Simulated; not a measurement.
# CH4F2SSn at 8 levels of theory: results, times and hardware

CH4F2SSn (SMILES F[CH](F)[SnH2][SH]) has 9 atoms, and is taken here as neutral and with spin multiplicity 1. A run at the CCSD(T)/def2-TZVPP level (241 basis functions) finished in 7.2 min, on 4 threads of an Arm Neoverse N1. Every run below took under ten minutes.

Neighbour distances include: Sn–S 2.39 Å, Sn–C 2.20 Å, C–F 1.36 Å, Sn–H 1.70 to 1.71 Å. Single points, run with an electronic-structure code. Settings: core potential. Each one ran with 4 threads of an Arm Neoverse N1.

| Method | Basis | Energy (hartree) | Correlation energy (hartree) | HOMO–LUMO gap (eV) | Dipole (D) | Wall time | Notes |
| --- | --- | --- | --- | --- | --- | --- | --- |
| PBE-D4 | def2-TZVPP (241 functions) | −852.39431 | – | 4.58 | 2.22 | 4.0 s | also forces |
| r²SCAN-D4 | def2-TZVPP (241 functions) | −852.75323 | – | 5.15 | 2.36 | 8.5 s | also forces |
| B3LYP-D4 | def2-TZVPP (241 functions) | −852.90775 | – | 6.14 | 2.40 | 8.5 s | also forces |
| PBE0-D4 | def2-TZVPP (241 functions) | −852.43794 | – | 6.66 | – | 5.5 s |  |
| ωB97X-V | def2-TZVPP (241 functions) | −852.64711 | – | 10.92 | – | 14 s |  |
| B2PLYP | def2-TZVPP (241 functions) | −852.32133 | – | – | – | 9.5 s | 12 frozen orbitals |
| MP2 | def2-QZVPP (443 functions) | −851.54610 | −1.45816 | – | – | 32 s | 12 frozen orbitals |
| CCSD(T) | def2-TZVPP (241 functions) | −851.30373 | −1.23932 | – | – | 7.2 min | 12 frozen orbitals |

With matching settings and hardware, r²SCAN-D4/def2-TZVPP took about 2.1 times as long as PBE-D4/def2-TZVPP, and B3LYP-D4/def2-TZVPP about 2.1 times. No ratio to PBE-D4/def2-TZVPP is drawn for the other higher levels, since the runs differ in settings.

The CCSD(T)/def2-TZVPP run was launched with `dft run in.yaml --threads 4 --pin off --events-out ev --progress --plain --max-ram 10444MiB`.

Times are wall-clock times, each measured once on a shared host, where other jobs can slow it. The times of the program are those of a development build of December 2026. Unless noted, its times include a search for a lower state from other starts. Results belong to these settings; their convergence is not shown here.
